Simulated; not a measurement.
# C2N2Te: results and run times by method

C2N2Te has 5 atoms, and is taken here as neutral and with spin multiplicity 1. A run at the CCSD(T)/def2-TZVPP level (174 basis functions) took 57 s, on 4 threads of an Arm Neoverse V1, building on an earlier run. Every run below took under a minute.

Neighbour distances: C–Te 2.07 Å, C–N 1.16 Å. Single points, computed with an electronic-structure code. Settings: no search from other starts; core potential; started from an earlier run. Each one ran with 4 threads of an Arm Neoverse V1.

| Method | Basis | Energy (hartree) | Correlation energy (hartree) | HOMO–LUMO gap (eV) | Wall time | Notes |
| --- | --- | --- | --- | --- | --- | --- |
| LDA | def2-TZVP (174 functions) | −451.78508 | – | 3.20 | 0.80 s |  |
| BLYP-D4 | def2-TZVP (174 functions) | −453.68251 | – | 3.16 | 1.3 s |  |
| r²SCAN-D4 | def2-TZVP (174 functions) | −453.74738 | – | 3.59 | 2.6 s |  |
| HF | def2-TZVP (174 functions) | −451.65449 | – | 10.75 | 1.6 s |  |
| BHLYP-D4 | def2-TZVP (174 functions) | −453.58202 | – | 6.96 | 2.3 s |  |
| PBE0-D4 | def2-TZVP (174 functions) | −453.53828 | – | 5.13 | 1.8 s |  |
| r²SCANh-D4 | def2-TZVP (174 functions) | −453.72038 | – | 4.29 | 3.0 s |  |
| PBE-QIDH | def2-TZVP (174 functions) | −453.33990 | – | – | 3.3 s | 8 frozen orbitals |
| MP2 | def2-TZVP (174 functions) | −452.78250 | −1.12799 | – | 1.8 s | 8 frozen orbitals |
| RPA@PBE | def2-TZVP (174 functions) | −453.18592 | −1.58874 | – | 3.3 s | 8 frozen orbitals |
| CCSD(T) | def2-TZVPP (174 functions) | −452.80436 | −1.14985 | – | 57 s | 8 frozen orbitals |

No ratio to LDA/def2-TZVP is drawn for the higher levels, because of different settings or a start from an earlier run.

The CCSD(T)/def2-TZVPP run was launched with `dft run in.yaml --threads 4 --pin off --events-out ev --progress --plain --max-ram 3916MiB`.

Each time is the wall time of a single run on a shared host, where other jobs can slow it. The times of the program are those of a development build of December 2026. Results belong to these settings; their convergence is not shown here.
